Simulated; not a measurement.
The cost of calculations on C2H3S2

C2H3S2 (SMILES [CH2+]SC=S) has 7 atoms, and is taken here with a charge of +1 and with spin multiplicity 1. A run at the CCSD(T)/def2-TZVPP level (188 basis functions) needed 41 s, on 2 threads of an Arm Neoverse V2.

Neighbour distances: C–S 1.58 to 1.79 Å, C–H 1.09 Å. Single points, run with an electronic-structure code. Settings: def2-TZVPP (188 functions). Each run used 2 threads of an Arm Neoverse V2.

Method     Energy (hartree)  Correlation energy (hartree)  HOMO–LUMO gap (eV)  Wall time  Notes
PBE-D4     −873.66887        –                             –                   1.9 s
r²SCAN-D4  −873.99943        –                             –                   4.5 s
B3LYP-D4   −874.14570        –                             –                   2.2 s
PBE0-D4    −873.72884        –                             2.87                2.6 s
ωB97M-V    −874.02133        –                             –                   7.5 s
CCSD(T)    −872.98390        −0.72548                      –                   41 s       12 frozen orbitals

With matching settings and hardware, r²SCAN-D4 took about 2.4 times as long as PBE-D4, ωB97M-V about 4.1 times and CCSD(T) about 22 times.

The CCSD(T) run was launched with:
    dft run in.yaml --threads 2 --pin off --events-out ev --progress --plain --max-ram 4352MiB

Each time is the wall time of a single run on a shared host, where other jobs can slow it. The program was a development build of December 2026, and later builds may differ in speed. Unless noted, its times include a search for a lower state from other starts. The results hold for the settings shown, and need not be converged.
